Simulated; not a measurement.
# What HF and r²SCAN cost for C3H9GaO

C3H9GaO (SMILES CC1C[O+]1[GaH3-]) has 14 atoms, and is taken here as neutral and with spin multiplicity 1. A run at the r²SCAN-D4/def2-SVP level (133 basis functions) finished in 1.4 s, on 2 threads of an Intel Xeon 6975P-C (Granite Rapids). Every run below took under ten seconds.

Neighbour distances include: Ga–O 2.07 Å, C–O 1.41 Å, C–C 1.46 to 1.50 Å, Ga–H 1.54 to 1.56 Å. Single points, computed with an electronic-structure code. Hardware for each run: 2 threads of an Intel Xeon 6975P-C (Granite Rapids).
- r²SCAN-D4 (def2-SVP, 133 functions; no search from other starts): 1.4 s; energy −2119.23993 hartree
- HF (STO-3G, 47 functions): 0.22 s; energy −2092.14414 hartree

No ratio is drawn from the two times, since the runs differ in settings.

The r²SCAN-D4/def2-SVP run was launched with `dft run input.yaml --threads 2 --pin off --max-ram 4350MiB --events-out events.jsonl --progress --plain --runs-dir runs`.

Each time is the wall time of a single run on a host shared with other jobs, which makes it rough. The program was a development build of December 2026, and later builds may differ in speed. Unless noted, its times include a search for a lower state from other starts. Results belong to these settings; their convergence is not shown here.
